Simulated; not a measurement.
# How long does r²SCAN take for CH5AlS2?

CH5AlS2 has 9 atoms, and is taken here as neutral and with spin multiplicity 1. A run at the r²SCAN-D4/def2-SVP level (93 basis functions) finished in 6.0 s, on 2 threads of an Intel Xeon at 2.5 GHz (Skylake/Cascade Lake). Every run below took under ten seconds.

Neighbour distances: C–S 1.82 Å, S–H 1.33 Å, Al–H 1.62 Å, C–H 1.09 Å. No bond of normal length joins CH4S2 and AlH, which come within 3.46 Å. Single points, computed with an electronic-structure code. Hardware for each run: 2 threads of an Intel Xeon at 2.5 GHz (Skylake/Cascade Lake).

| Method | Basis | Energy (hartree) | Wall time | Notes |
| --- | --- | --- | --- | --- |
| r²SCAN-D4 | def2-SVP (93 functions) | −1079.37375 | 6.0 s | no search from other starts |
| HF | STO-3G (37 functions) | −1065.55668 | 1.1 s |  |

No cost ratio is given, since the runs differ in settings.

The r²SCAN-D4/def2-SVP run was launched with `dft run input.yaml --threads 2 --pin off --max-ram 4350MiB --events-out events.jsonl --progress --plain --runs-dir runs`.

Times are wall-clock times, each measured once on a shared host, where other jobs can slow it. The times of the program are those of a development build of December 2026. Unless noted, its times include a search for a lower state from other starts. Results belong to these settings; their convergence is not shown here.
